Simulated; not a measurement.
# How long does CCSDT(Q) take for CH2Cr?

CH2Cr has 4 atoms, and is taken here with a charge of +1 and with spin multiplicity 6, which need not be its ground state. A run at the CCSDT(Q)/def2-SVP level (55 basis functions) needed 1.8 min, on 1 thread of an Arm Neoverse V2. Every run below took under five minutes.

Neighbour distances: Cr–C 1.99 Å, C–H 1.09 Å. Single points, run with an electronic-structure code. Settings: def2-SVP (55 functions); unrestricted. Each one ran with 1 thread of an Arm Neoverse V2.

| Method | Energy (hartree) | Correlation energy (hartree) | Wall time | Notes |
| --- | --- | --- | --- | --- |
| PBE | −1082.94492 | – | 13 s |  |
| r²SCAN | −1083.19184 | – | 22 s |  |
| HF | −1081.87395 | – | 4.2 s |  |
| B3LYP | −1083.25687 | – | 3.0 s |  |
| PBE0 | −1082.97613 | – | 3.3 s |  |
| ωB97M-V | −1083.14118 | – | 14 s |  |
| B2PLYP | −1082.90382 | – | 6.0 s | 10 frozen orbitals |
| RPA@PBE | −1082.21576 | −0.38068 | 16 s | 10 frozen orbitals |
| CCSD(T) | −1082.09079 | −0.21684 | 38 s | 10 frozen orbitals |
| CCSDT(Q) | −1082.09282 | −0.21887 | 1.8 min | 10 frozen orbitals |

No ratio to PBE is drawn for the higher levels, because of searches for a lower state. ⟨S²⟩ of the unrestricted determinant reaches 8.93, against 8.75 for a pure spin state. CCSDT(Q) lies 2.03 millihartree below CCSD(T). The T1 diagnostic reaches 0.093, so coupled cluster is less dependable here than usual.

The CCSDT(Q) run was launched with `dft run in.yaml --threads 1 --pin off --events-out ev --progress --plain --max-ram 2393MiB`.

Each time is the wall time of a single run on a shared host, where other jobs can slow it. The program was a development build of December 2026, and later builds may differ in speed. Unless noted, its times include a search for a lower state from other starts. Results belong to these settings; their convergence is not shown here.
